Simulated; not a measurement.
C4H11BNP at 3 levels of theory: results, times and hardware

C4H11BNP (SMILES PBN1CCCC1) has 18 atoms, and is taken here as neutral and with spin multiplicity 1. A run at the CCSD(T)/def2-SVP level (157 basis functions) finished in 46 s, on 4 threads of an Arm Neoverse V1. Every run below took under a minute.

Neighbour distances include: B–P 1.93 Å, C–N 1.48 Å, C–C 1.53 to 1.54 Å, B–N 1.40 Å. Single points, computed with an electronic-structure code. Hardware for each run: 4 threads of an Arm Neoverse V1.

Method   Basis                       Energy (hartree)  Correlation energy (hartree)  Wall time  Notes
MP2      def2-TZVPP (382 functions)  −579.02130        −1.15032                      15 s       11 frozen orbitals
CCSD(T)  def2-SVP (157 functions)    −578.55504        −1.05584                      46 s       11 frozen orbitals

No ratio is drawn from the two times, since the runs differ in settings.

Another geometry was used too. Neighbour distances include: B–P 1.91 Å, C–N 1.45 to 1.46 Å, C–C 1.53 Å, B–N 1.38 Å. Single point, computed with an electronic-structure code. Settings: def2-SVP (157 functions); no search from other starts. r²SCAN-D4 took 2.4 s on 4 threads of an Arm Neoverse V1. Result: energy −579.57800 hartree.

The CCSD(T)/def2-SVP run was launched with:
    dft run input.yaml --threads 4 --pin off --max-ram 7830MiB --events-out events.jsonl --progress --plain --runs-dir runs

Times are wall-clock times, each measured once on a shared host, where other jobs can slow it. The times of the program are those of a development build of December 2026. Unless noted, its times include a search for a lower state from other starts. Results belong to these settings; their convergence is not shown here.
